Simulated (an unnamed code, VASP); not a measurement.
# How long does r²SCAN take for Hg4ZnTe5?

The system is a crystal of composition Hg4ZnTe5. A relaxation of cell and atoms at the r²SCAN+rVV10 level (10 atoms, 6×6×6 k mesh) took 2.6 min in the unnamed code, on 4 threads of an Arm Neoverse V2.

Starting cell: 10 atoms, space group I4/m, edges of 7.293 Å, angles of 99.6°, 99.6° and 131.9°, 26.36 Å³ per atom. Relaxation of cell and atoms, run with the unnamed code. Settings: plane waves to 500 eV with PAW; a 6×6×6 k mesh; no spin polarisation. r²SCAN+rVV10 took 2.6 min on 4 threads of an Arm Neoverse V2. Result: relaxed volume 26.85 Å³/atom, no gap.

The cell is the same as at the start above. Single point with forces, stress and fields on a grid, computed with VASP 6.6.1. Settings: plane waves to 500 eV with PAW (Hg, Te, Zn); a 4×4×4 k mesh; no spin polarisation; PBEsol. Result: no gap, pressure 0.2 GPa, largest force 0.008 eV/Å.

The r²SCAN+rVV10 run was launched with `dft run input.yaml --threads 4 --pin off --max-ram 4608MiB --backend cpu --events-out ev --progress --plain --runs-dir out`.

Times are wall-clock times, each measured once on a host shared with other jobs, which makes it rough. The times of the unnamed code are those of a development build of December 2026. The results hold for the settings shown, and need not be converged.
